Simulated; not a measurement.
# Li7Sn at 3 levels of theory: results, times and hardware

Li7Sn has 8 atoms, and is taken here with a charge of −1 and with spin multiplicity 1. A run at the PBE0-D4/def2-TZVPD level (175 basis functions) finished in 1.9 s, on 4 threads of an Intel Xeon Platinum 8488C (Sapphire Rapids), building on an earlier run. Every run below took under ten seconds.

Neighbour distances: Li–Sn 2.66 to 2.72 Å, Li–Li 2.83 to 3.19 Å. Single points, computed with an electronic-structure code. Settings: def2-TZVPD (175 functions); no search from other starts; core potential; started from an earlier run. Each one ran with 4 threads of an Intel Xeon Platinum 8488C (Sapphire Rapids).

| Method | Energy (hartree) | HOMO–LUMO gap (eV) | Wall time |
| --- | --- | --- | --- |
| PBE-D4 | −266.88543 | 0.22 | 1.3 s |
| r²SCAN-D4 | −267.08162 | 0.25 | 2.2 s |
| PBE0-D4 | −266.91770 | 0.90 | 1.9 s |

No ratio to PBE-D4 is drawn for r²SCAN-D4 or PBE0-D4, because of a start from an earlier run. The highest filled level lies above zero in at least one run, where the extra charge is then held only by the finite basis.

The PBE0-D4 run was launched with `dft run in.yaml --threads 4 --pin off --events-out ev --progress --plain --max-ram 3916MiB`.

Each time is the wall time of a single run on a host shared with other jobs, which makes it rough. The program was a development build of December 2026, and later builds may differ in speed. The results hold for the settings shown, and need not be converged.
